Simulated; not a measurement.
# The cost of calculations on GeSiPH5O

GeSiPH5O (SMILES O[SiH3].[PH][Ge]) has 9 atoms, and is taken here as neutral and with spin multiplicity 1. A run at the r²SCAN-D4/def2-SVP level (107 basis functions) finished in 2.1 s, on 2 threads of an AMD EPYC 7R43 (Zen 3). Every run below took under ten seconds.

Neighbour distances include: Ge–P 2.17 Å, Si–O 1.65 Å, P–H 1.38 Å, Si–H 1.45 to 1.46 Å. No bond of normal length joins GePH and SiH4O, which come within 2.51 Å. Single points, run with an electronic-structure code. Each one ran with 2 threads of an AMD EPYC 7R43 (Zen 3).

| Method | Basis | Energy (hartree) | HOMO–LUMO gap (eV) | Wall time | Notes |
| --- | --- | --- | --- | --- | --- |
| r²SCAN-D4 | def2-SVP (107 functions) | −2785.45908 | 3.06 | 2.1 s | no search from other starts |
| HF | STO-3G (46 functions) | −2750.92547 | – | 0.34 s |  |

No cost ratio is given, since the runs differ in settings.

The r²SCAN-D4/def2-SVP run was launched with `dft run input.yaml --threads 2 --pin off --max-ram 4350MiB --events-out events.jsonl --progress --plain --runs-dir runs`.

Each time is the wall time of a single run on a host shared with other jobs, which makes it rough. The times of the program are those of a development build of December 2026. Unless noted, its times include a search for a lower state from other starts. The results hold for the settings shown, and need not be converged.
